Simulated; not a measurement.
# How long does HSE06 take for Mo17InS36?

The system is a supercell of composition Mo17InS36 with a charge of −1 per cell. A run at the HSE06 level (54 atoms, 1×1×1 shifted k mesh) needed 2.9 min, on 8 threads of an Arm Neoverse V2, building on an earlier run. Every run below took under five minutes.

Cell: 54 atoms, edges of 9.367, 9.367 and 12.083 Å, angles of 90°, 90° and 120°, 17.00 Å³ per atom. Single points with forces, run with an electronic-structure code. Settings: a 1×1×1 shifted k mesh; no spin polarisation. Each run used 8 threads of an Arm Neoverse V2.
- PBE (plane waves to 550 eV with PAW (an earlier set)): 13 s; gap 0.33 eV, largest force 0.024 eV/Å
- r²SCAN (plane waves to 500 eV with PAW (an earlier set)): 19 s; gap 0.38 eV, largest force 0.296 eV/Å
- HSE06 (plane waves to 420 eV with PAW (an earlier set); started from an earlier run; also populations and analysis of states): 2.9 min; largest force 0.619 eV/Å

No ratio to PBE is drawn for r²SCAN or HSE06, since the runs differ in settings. At one k point in this cell, the results of HSE06 may be off.

The HSE06 run was launched with `dft run input.yaml --threads 8 --pin off --max-ram 18841MiB --backend cpu --events-out ev --progress --plain --runs-dir out`.

Times are wall-clock times, each measured once on a shared host, where other jobs can slow it. The program was a development build of December 2026, and later builds may differ in speed. Gaps lie between the cell's highest filled and lowest empty level on the k mesh. The 1×1×1 mesh is coarse, and a denser one would cost more. The results hold for the settings shown, and need not be converged.
